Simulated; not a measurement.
# How long does RPA@PBE take for Ga3N3H12?

Ga3N3H12 has 18 atoms, and is taken here as neutral and with spin multiplicity 1. A run at the RPA@PBE/def2-TZVP level (309 basis functions) finished in 2.7 s, on one NVIDIA H100 GPU and 2 threads of an AMD EPYC 7R13 (Zen 3), building on an earlier run. Every run below took under ten seconds.

Neighbour distances: Ga–N 2.02 Å, Ga–H 1.58 Å, N–H 1.02 Å. Single points, computed with an electronic-structure code. Settings: no search from other starts.

| Method | Basis | Energy (hartree) | Correlation energy (hartree) | HOMO–LUMO gap (eV) | Dipole (D) | Wall time | Hardware | Notes |
| --- | --- | --- | --- | --- | --- | --- | --- | --- |
| PBE-D4 | def2-TZVP (309 functions) | −5945.15547 | – | 5.70 | 1.54 | 1.9 s | 1 × NVIDIA H100 + 2 threads, AMD EPYC 7R13 (Zen 3) | started from an earlier run; also forces |
| r²SCAN-D4 | def2-TZVP (309 functions) | −5946.12469 | – | 6.48 | – | 1.8 s | 1 × NVIDIA H100 + 2 threads, AMD EPYC 7R13 (Zen 3) | started from an earlier run |
| HF | 6-31G (132 functions) | −5939.18366 | – | 13.17 | – | 2.9 s | 2 threads, AMD EPYC 7R13 (Zen 3) |  |
| B3LYP-D4 | def2-TZVP (309 functions) | −5946.43471 | – | 7.28 | – | 1.6 s | 1 × NVIDIA H100 + 2 threads, AMD EPYC 7R13 (Zen 3) | started from an earlier run |
| PBE0-D4 | def2-TZVP (309 functions) | −5945.29670 | – | 7.72 | – | 1.6 s | 1 × NVIDIA H100 + 2 threads, AMD EPYC 7R13 (Zen 3) | started from an earlier run |
| ωB97M-V | def2-TZVP (309 functions) | −5945.83802 | – | 11.40 | – | 2.8 s | 1 × NVIDIA H100 + 2 threads, AMD EPYC 7R13 (Zen 3) | started from an earlier run |
| MP2 | def2-TZVP (309 functions) | −5941.64329 | −1.36319 | – | – | 2.5 s | 1 × NVIDIA H100 + 2 threads, AMD EPYC 7R13 (Zen 3) | 30 frozen orbitals; started from an earlier run |
| RPA@PBE | def2-TZVP (309 functions) | −5942.32669 | −2.17446 | – | – | 2.7 s | 1 × NVIDIA H100 + 2 threads, AMD EPYC 7R13 (Zen 3) | 30 frozen orbitals; started from an earlier run |

No ratio to PBE-D4/def2-TZVP is drawn for the higher levels, since the runs differ in settings.

The RPA@PBE/def2-TZVP run was launched with `dft run in.yaml --threads 2 --pin off --events-out ev --progress --plain --max-ram 22528MiB --backend cuda --devices 0, --max-vram 18GiB`.

Each time is the wall time of a single run on a shared host, where other jobs can slow it. Other jobs may have used the GPU too. The times of the program are those of a development build of December 2026. Results belong to these settings; their convergence is not shown here.
